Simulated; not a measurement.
# PdSO3 at 2 levels of theory: results, times and hardware

The system is a crystal of composition PdSO3. A run at the r²SCAN level (10 atoms, 5×3×3 k mesh) needed 12 s, on 1 thread of an Intel Xeon 6975P-C (Granite Rapids).

Starting cell: 10 atoms, space group P2_1/m, edges of 3.814, 6.294 and 5.988 Å, angles of 90°, 96.4° and 90°, 14.28 Å³ per atom. Relaxation of the atoms, computed with an electronic-structure code. Further output: DOS, Bader charges, populations and fields on a grid. Settings: plane waves to 420 eV with PAW; a 5×3×3 k mesh; no spin polarisation; started from an earlier run. PBE took 88 s on 2 threads of an Intel Xeon 6975P-C (Granite Rapids). Result: gap 1.19 eV.

Another cell: 10 atoms, space group P2_1/m, edges of 3.756, 6.199 and 5.898 Å, angles of 90°, 96.4° and 90°, 13.65 Å³ per atom. Single point with forces, stress and fields on a grid, computed with an electronic-structure code. Settings: plane waves to 500 eV with PAW; a 5×3×3 k mesh; no spin polarisation. r²SCAN took 12 s on 1 thread of an Intel Xeon 6975P-C (Granite Rapids). Result: gap 1.59 eV, pressure −0.1 GPa, largest force 4.243 eV/Å.

The forces show that the atoms are well away from equilibrium.

The r²SCAN run was launched with `dft run input.yaml --threads 1 --pin off --max-ram 2560MiB --backend cpu --events-out ev --progress --plain --runs-dir out`.

Times are wall-clock times, each measured once on a shared host, where other jobs can slow it. The program was a development build of December 2026, and later builds may differ in speed. Gaps are read on the k mesh, which can miss the band edges. Results belong to these settings; their convergence is not shown here.
